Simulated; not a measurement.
# How long does r²SCAN take for GaSn?

The system is a periodic cell of composition GaSn. A run at the r²SCAN level (8 atoms, 4×4×2 k mesh) took 11 s, on 4 threads of an Arm Neoverse V2. Every run below took under a minute.

Cell: 8 atoms, space group P1, edges of 4.240, 6.053 and 7.912 Å, angles of 90°, 90° and 109.7°, 23.90 Å³ per atom. Single points with forces and stress, computed with an electronic-structure code. Settings: a 4×4×2 k mesh; no spin polarisation. Each one ran with 4 threads of an Arm Neoverse V2.
- PBE (plane waves to 420 eV with PAW): 4.5 s; no gap, pressure 1.3 GPa, largest force 0.727 eV/Å
- PBEsol (plane waves to 420 eV with PAW): 5.1 s; no gap, pressure −1.7 GPa, largest force 0.676 eV/Å
- r²SCAN (plane waves to 500 eV with PAW): 11 s; no gap, pressure −0.6 GPa, largest force 0.739 eV/Å

No ratio to PBE is drawn for r²SCAN, since the runs differ in settings. The forces show that the atoms are well away from equilibrium.

The r²SCAN run was launched with `dft run input.yaml --threads 4 --pin off --max-ram 6144MiB --backend cpu --events-out ev --progress --plain --runs-dir out`.

Each time is the wall time of a single run on a shared host, where other jobs can slow it. The times of the program are those of a development build of December 2026. The results hold for the settings shown, and need not be converged.
